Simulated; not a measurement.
# The cost of calculations on Si2NHClF2

Si2NHClF2 has 7 atoms, and is taken here with a charge of +1 and with spin multiplicity 1. A run at the MP2/def2-TZVPP level (233 basis functions) took 15 s, on 1 thread of an Intel Xeon Platinum 8259CL (Cascade Lake). Every run below took under a minute.

Neighbour distances include: Si–Cl 1.98 Å, Si–Si 2.73 Å, Si–F 1.58 to 2.04 Å, Si–N 1.72 to 1.73 Å. Single points, computed with an electronic-structure code. Each one ran with 1 thread of an Intel Xeon Platinum 8259CL (Cascade Lake).
- PBE0 (def2-TZVPD, 258 functions; also forces): 26 s; energy −1293.65796 hartree, HOMO–LUMO gap 6.60 eV
- MP2 (def2-TZVPP, 233 functions; 18 frozen orbitals): 15 s; energy −1292.46008 hartree, correlation energy −1.07599 hartree
- CCSD(T) (def2-SVP, 101 functions; 18 frozen orbitals): 15 s; energy −1291.55530 hartree, correlation energy −0.87361 hartree

No ratio to PBE0/def2-TZVPD is drawn for MP2/def2-TZVPP or CCSD(T)/def2-SVP, since the runs differ in settings.

The MP2/def2-TZVPP run was launched with `dft run input.yaml --threads 1 --pin off --max-ram 2610MiB --events-out events.jsonl --progress --plain --runs-dir runs`.

Each time is the wall time of a single run on a host shared with other jobs, which makes it rough. The program was a development build of December 2026, and later builds may differ in speed. Unless noted, its times include a search for a lower state from other starts. Results belong to these settings; their convergence is not shown here.
